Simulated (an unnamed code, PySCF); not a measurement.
# What CCSD(T) cost for C6H15N

C6H15N (SMILES CNCC(C)(C)C) has 22 atoms, and is taken here as neutral and with spin multiplicity 1. A run at the CCSD(T)/def2-SVP level (173 basis functions) finished in 40 s in the unnamed code, on 2 threads of an Intel Xeon 6975P-C (Granite Rapids).

Neighbour distances: C–N 1.45 Å, C–C 1.53 to 1.54 Å, N–H 1.02 Å, C–H 1.09 to 1.11 Å. NMR calculations with field gradients, computed with PySCF 2.14.0 (with in-house routines). Settings: pcSseg-1 (194 functions); density fitting. Each one ran with 1 thread of an Arm Neoverse V2.

| Method | Mean C shielding (ppm) | Mean H shielding (ppm) | HOMO–LUMO gap (eV) |
| --- | --- | --- | --- |
| PW91 | 141.4 | 30.19 | 5.32 |
| LC-ωPBE | 154.1 | 30.42 | 12.64 |
| PBE0 | 148.4 | 30.32 | 7.66 |

Another geometry was used too. Neighbour distances: C–N 1.45 Å, C–C 1.53 to 1.54 Å, N–H 1.02 Å, C–H 1.10 to 1.12 Å. Single points, computed with the unnamed code. Hardware for each run: 2 threads of an Intel Xeon 6975P-C (Granite Rapids).

| Method | Basis | Energy (hartree) | Correlation energy (hartree) | Wall time | Notes |
| --- | --- | --- | --- | --- | --- |
| MP2 | def2-TZVPP (427 functions) | −291.77200 | −1.28273 | 18 s | 7 frozen orbitals |
| CCSD(T) | def2-SVP (173 functions) | −291.34918 | −1.17511 | 40 s | 7 frozen orbitals |

No ratio is drawn from the two times, since the runs differ in settings.

Neighbour distances: C–N 1.45 Å, C–C 1.53 to 1.54 Å, N–H 1.02 Å, C–H 1.09 to 1.11 Å. Single point, run with the unnamed code. Settings: def2-SVP (173 functions); no search from other starts. r²SCAN-D4 took 2.3 s on 2 threads of an Intel Xeon 6975P-C (Granite Rapids). Result: energy −292.01985 hartree.

The CCSD(T)/def2-SVP run was launched with `dft run input.yaml --threads 2 --pin off --max-ram 5220MiB --events-out events.jsonl --progress --plain --runs-dir runs`.

Times are wall-clock times, each measured once on a shared host, where other jobs can slow it. The times of the unnamed code are those of a development build of December 2026. Unless noted, its times include a search for a lower state from other starts. The results hold for the settings shown, and need not be converged.
